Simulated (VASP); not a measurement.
# What PBE and r²SCAN cost for Ru12Cl

The system is a slab of composition Ru12Cl. A run at the r²SCAN level (13 atoms, 6×6×1 k mesh) finished in 55 min in VASP, with 1 MPI rank on an Intel Xeon.

Cell: 13 atoms, edges of 5.400, 5.400 and 17.277 Å, angles of 90°, 90° and 60°. Single point with forces, stress and fields on a grid, computed with VASP 6.6.1. Settings: plane waves to 520 eV with PAW (Cl, Ru_pv); a 4×4×1 k mesh; no spin polarisation. PBE took 31 min with 1 MPI rank on an AMD EPYC (Zen 3). Result: no gap, largest force 0.070 eV/Å.

Another structure of this composition: 13 atoms, edges of 5.405, 5.405 and 23.266 Å, angles of 90°, 90° and 120°. Single point with forces, stress and fields on a grid, computed with VASP 6.6.1. Settings: plane waves to 520 eV with PAW (Cl, Ru_pv); a 6×6×1 k mesh; no spin polarisation. r²SCAN took 55 min with 1 MPI rank on an Intel Xeon. Result: no gap, largest force 0.158 eV/Å.

The time of r²SCAN includes a first step with PBE, which took 12 min.

Each step of the r²SCAN run was launched with `mpirun -np 1 vasp_std > vasp.out`.

Times are wall-clock times, each measured once on a shared host, where other jobs can slow it. Results belong to these settings; their convergence is not shown here.
